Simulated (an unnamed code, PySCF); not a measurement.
# What r²SCAN and CCSD(T) cost for C5H5N3O

C5H5N3O (SMILES C=Cc1ncnn1C=O) has 14 atoms, and is taken here as neutral and with spin multiplicity 1. A run at the CCSD(T)/def2-SVP level (151 basis functions) finished in 42 s in the unnamed code, on 4 threads of an Arm Neoverse V2.

Neighbour distances include: C–O 1.20 Å, N–N 1.36 Å, C–N 1.31 to 1.41 Å, C–C 1.34 to 1.46 Å. Single points, computed with the unnamed code. Each run used 4 threads of an Arm Neoverse V2.
- MP2 (def2-TZVPP, 349 functions; 9 frozen orbitals): 12 s; energy −432.18855 hartree, correlation energy −1.60023 hartree
- CCSD(T) (def2-SVP, 151 functions; 9 frozen orbitals): 42 s; energy −431.49571 hartree, correlation energy −1.39935 hartree

No ratio is drawn from the two times, since the runs differ in settings.

Another geometry was used too. Neighbour distances include: N–N 1.35 Å, C–O 1.20 Å, C–N 1.30 to 1.39 Å, C–C 1.33 to 1.44 Å. NMR calculation with fields on a grid, computed with PySCF 2.14.0 (with in-house routines). Settings: aug-cc-pVDZ (252 functions); density fitting; mPW1PW91. Result: mean C shielding 51.9 ppm, mean H shielding 23.86 ppm, HOMO–LUMO gap 5.16 eV.

Another geometry was used too. Neighbour distances include: C–O 1.20 Å, N–N 1.35 Å, C–N 1.30 to 1.39 Å, C–C 1.33 to 1.44 Å. Single point, computed with the unnamed code. Settings: def2-SVP (151 functions); no search from other starts. r²SCAN-D4 took 2.1 s on 4 threads of an Arm Neoverse V2. Result: energy −432.43142 hartree.

The CCSD(T)/def2-SVP run was launched with `dft run input.yaml --threads 4 --pin off --max-ram 7830MiB --events-out events.jsonl --progress --plain --runs-dir runs`.

Times are wall-clock times, each measured once on a shared host, where other jobs can slow it. The unnamed code was a development build of December 2026, and later builds may differ in speed. Unless noted, its times include a search for a lower state from other starts. Results belong to these settings; their convergence is not shown here.
